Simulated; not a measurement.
# The cost of calculations on B2SiHF

B2SiHF (SMILES FB=B[SiH]) has 5 atoms, and is taken here as neutral and with spin multiplicity 3, which need not be its ground state. A run at the r²SCAN-D4/def2-SVP level (65 basis functions) finished in 2.9 s, on 2 threads of an Arm Neoverse V1. Every run below took under ten seconds.

Neighbour distances: B–Si 1.85 Å, B–F 1.32 Å, B–B 1.47 Å, Si–H 1.48 Å. Single points, run with an electronic-structure code. Settings: unrestricted. Each run used 2 threads of an Arm Neoverse V1.

| Method | Basis | Energy (hartree) | Wall time | Notes |
| --- | --- | --- | --- | --- |
| r²SCAN-D4 | def2-SVP (65 functions) | −439.19639 | 2.9 s | no search from other starts |
| HF | STO-3G (25 functions) | −432.78774 | 0.40 s |  |

No cost ratio is given, since the runs differ in settings. ⟨S²⟩ of the unrestricted determinant reaches 2.67, against 2.00 for a pure spin state.

The r²SCAN-D4/def2-SVP run was launched with `dft run input.yaml --threads 2 --pin off --max-ram 4350MiB --events-out events.jsonl --progress --plain --runs-dir runs`.

Times are wall-clock times, each measured once on a host shared with other jobs, which makes it rough. The times of the program are those of a development build of December 2026. Unless noted, its times include a search for a lower state from other starts. The results hold for the settings shown, and need not be converged.
